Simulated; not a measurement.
# C20H12O5: results and run times by method

C20H12O5 (SMILES c1coc(-c2ccc(-c3ccc(-c4ccc(-c5ccco5)o4)o3)o2)c1) has 37 atoms, and is taken here as neutral and with spin multiplicity 1. A run at the PBE0-D4/def2-TZVP level (847 basis functions) took 16 s, on one NVIDIA H100 GPU and 2 threads of an AMD EPYC 7R13 (Zen 3), building on an earlier run. Every run below took under a minute.

Neighbour distances: C–O 1.36 to 1.37 Å, C–C 1.38 to 1.44 Å, C–H 1.09 to 1.10 Å. Single points, run with an electronic-structure code. Settings: no search from other starts; density fitting; started from an earlier run. Each one ran with one NVIDIA H100 GPU and 2 threads of an AMD EPYC 7R13 (Zen 3).
- PBE-D4 (def2-SVP, 410 functions): 7.0 s; energy −1143.30064 hartree, HOMO–LUMO gap 1.96 eV
- r²SCAN-D4 (def2-TZVP, 847 functions; also forces): 16 s; energy −1145.22940 hartree, HOMO–LUMO gap 2.01 eV, dipole 0.50 D
- PBE0-D4 (def2-TZVP, 847 functions; also forces): 16 s; energy −1144.55551 hartree, HOMO–LUMO gap 3.24 eV, dipole 0.53 D

No ratio to PBE-D4/def2-SVP is drawn for r²SCAN-D4/def2-TZVP or PBE0-D4/def2-TZVP, since the runs differ in settings. A busy host probably lengthened the runs of r²SCAN-D4/def2-TZVP and PBE0-D4/def2-TZVP.

The PBE0-D4/def2-TZVP run was launched with `dft run in.yaml --threads 2 --pin off --events-out ev --progress --plain --max-ram 32768MiB --backend cuda --devices 0, --max-vram 18GiB`.

Each time is the wall time of a single run on a shared host, where other jobs can slow it. Other jobs may have used the GPU too. The times of the program are those of a development build of December 2026. The results hold for the settings shown, and need not be converged.
